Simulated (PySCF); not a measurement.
# The cost of calculations on C6H10O3

C6H10O3 (SMILES C=C(C)COC(=O)OC) has 19 atoms, and is taken here as neutral and with spin multiplicity 1. A TDDFT calculation at the B3LYP/def2-SVPD level (269 basis functions) finished in 86 s in PySCF, on 1 thread of an Intel Xeon Platinum 8259CL (Cascade Lake). Every run below took under five minutes.

Neighbour distances: C–O 1.20 to 1.43 Å, C–C 1.34 to 1.50 Å, C–H 1.09 to 1.10 Å. TDDFT calculation with polarisability, run with PySCF 2.14.0 (with in-house routines). Settings: def2-SVPD (269 functions); density fitting; continuum solvent, methanol. B3LYP (6 singlets) took 86 s on 1 thread of an Intel Xeon Platinum 8259CL (Cascade Lake). Result: lowest singlet excitation 6.69 eV, HOMO–LUMO gap 7.05 eV.

The geometry is the same as above. NMR calculation, run with PySCF 2.14.0 (with in-house routines). Settings: pcSseg-1 (203 functions); density fitting; continuum solvent, methanol. PBE0 took 49 s on 1 thread of an Intel Xeon Platinum 8259CL (Cascade Lake). Result: mean C shielding 87.1 ppm, mean H shielding 27.55 ppm, HOMO–LUMO gap 7.59 eV.

Each time is the wall time of a single run on a shared host, where other jobs can slow it. Results belong to these settings; their convergence is not shown here.
